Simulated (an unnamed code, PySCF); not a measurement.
How long does CCSD(T) take for C5H8F2?

C5H8F2 (SMILES CC(C)=CC(F)F) has 15 atoms, and is taken here as neutral and with spin multiplicity 1. A run at the CCSD(T)/def2-SVP level (138 basis functions) took 27 s in the unnamed code, on 4 threads of an Arm Neoverse V1.

Neighbour distances: C–F 1.37 Å, C–C 1.34 to 1.50 Å, C–H 1.09 to 1.10 Å. Single points, computed with the unnamed code. Each one ran with 4 threads of an Arm Neoverse V1.

Method   Basis                       Energy (hartree)  Correlation energy (hartree)  Wall time  Notes
MP2      def2-TZVPP (329 functions)  −394.35318        −1.33400                      6.9 s      7 frozen orbitals
CCSD(T)  def2-SVP (138 functions)    −393.70352        −1.14611                      27 s       7 frozen orbitals

No ratio is drawn from the two times, since the runs differ in settings.

Another geometry was used too. Neighbour distances: C–F 1.35 to 1.37 Å, C–C 1.33 to 1.50 Å, C–H 1.08 to 1.10 Å. TDDFT calculation with polarisability and fields on a grid, computed with PySCF 2.14.0 (with in-house routines). Settings: def2-SVPD (210 functions); density fitting; PBE0 (6 singlets and 2 triplets). Result: lowest singlet excitation 6.79 eV, HOMO–LUMO gap 7.23 eV.

Another geometry was used too. Neighbour distances: C–F 1.36 to 1.37 Å, C–C 1.33 to 1.50 Å, C–H 1.08 to 1.10 Å. Single point, run with the unnamed code. Settings: def2-SVP (138 functions); no search from other starts. r²SCAN-D4 took 1.8 s on 4 threads of an Arm Neoverse V1. Result: energy −394.51261 hartree.

The CCSD(T)/def2-SVP run was launched with:
    dft run input.yaml --threads 4 --pin off --max-ram 7830MiB --events-out events.jsonl --progress --plain --runs-dir runs

Times are wall-clock times, each measured once on a shared host, where other jobs can slow it. The times of the unnamed code are those of a development build of December 2026. Unless noted, its times include a search for a lower state from other starts. The results hold for the settings shown, and need not be converged.
